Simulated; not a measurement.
# The cost of calculations on C2H3BrFSi

C2H3BrFSi (SMILES F[SiH2][C]=CBr) has 8 atoms, and is taken here as neutral and with spin multiplicity 2. A run at the r²SCAN-D4/def2-SVP level (107 basis functions) needed 5.1 s, on 2 threads of an Arm Neoverse V2.

Neighbour distances include: C–Br 2.07 Å, Si–F 1.61 Å, Si–C 1.85 Å, C–C 1.26 Å. Single points, computed with an electronic-structure code. Settings: unrestricted. Each run used 2 threads of an Arm Neoverse V2.
- r²SCAN-D4 (def2-SVP, 107 functions; no search from other starts): 5.1 s; energy −3040.80556 hartree
- HF (STO-3G, 45 functions): 0.38 s; energy −3004.79093 hartree

No ratio is drawn from the two times, since the runs differ in settings. ⟨S²⟩ of the unrestricted determinant reaches 1.10, against 0.75 for a pure spin state.

The r²SCAN-D4/def2-SVP run was launched with `dft run input.yaml --threads 2 --pin off --max-ram 4350MiB --events-out events.jsonl --progress --plain --runs-dir runs`.

Each time is the wall time of a single run on a shared host, where other jobs can slow it. The program was a development build of December 2026, and later builds may differ in speed. Unless noted, its times include a search for a lower state from other starts. Results belong to these settings; their convergence is not shown here.
